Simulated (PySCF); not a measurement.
# Timings for C5H9FSe: PBE0 and HSE06

C5H9FSe (SMILES C=CC(C)(F)[Se]C) has 16 atoms, and is taken here as neutral and with spin multiplicity 1. An NMR calculation at the HSE06/def2-SVPD level (236 basis functions) finished in 74 s in PySCF, on 1 thread of an Arm Neoverse V1. Every run below took under five minutes.

Neighbour distances: C–Se 1.95 to 2.03 Å, C–F 1.37 Å, C–C 1.32 to 1.52 Å, C–H 1.08 to 1.09 Å. NMR calculations, computed with PySCF 2.14.0 (with in-house routines). Settings: density fitting. Hardware for each run: 1 thread of an Arm Neoverse V1.

| Method | Basis | Mean C shielding (ppm) | Mean H shielding (ppm) | HOMO–LUMO gap (eV) | Wall time | Notes |
| --- | --- | --- | --- | --- | --- | --- |
| HSE06 | def2-SVPD (236 functions) | 115.8 | 28.67 | 4.91 | 74 s |  |
| PBE0 | pcSseg-1 (188 functions) | 103.5 | 28.50 | 5.79 | 42 s | also field gradients and fields on a grid |

No cost ratio is given, since the runs differ in settings.

Times are wall-clock times, each measured once on a shared host, where other jobs can slow it. The results hold for the settings shown, and need not be converged.
